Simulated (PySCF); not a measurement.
C7H9NO at 2 levels of theory: results, times and hardware

C7H9NO (SMILES NC(=O)C1=CCC=CC1) has 18 atoms, and is taken here as neutral and with spin multiplicity 1. An NMR calculation at the PBE0/pcSseg-1 level (198 basis functions) needed 32 s in PySCF, on 1 thread of an Intel Xeon at 2.6 GHz. Every run below took under a minute.

Neighbour distances include: C–O 1.22 Å, C–N 1.36 Å, C–C 1.32 to 1.50 Å, N–H 1.00 to 1.01 Å. NMR calculations with field gradients, computed with PySCF 2.14.0 (with in-house routines). Settings: pcSseg-1 (198 functions); density fitting. Hardware for each run: 1 thread of an Intel Xeon at 2.6 GHz.

Method  Mean C shielding (ppm)  Mean H shielding (ppm)  HOMO–LUMO gap (eV)  Wall time  Notes
B97-D   76.3                    27.30                   4.03                55 s       also a triplet excitation
PBE0    77.8                    27.16                   6.30                32 s

No ratio is drawn from the two times, since the runs differ in settings.

Times are wall-clock times, each measured once on a host shared with other jobs, which makes it rough. Results belong to these settings; their convergence is not shown here.
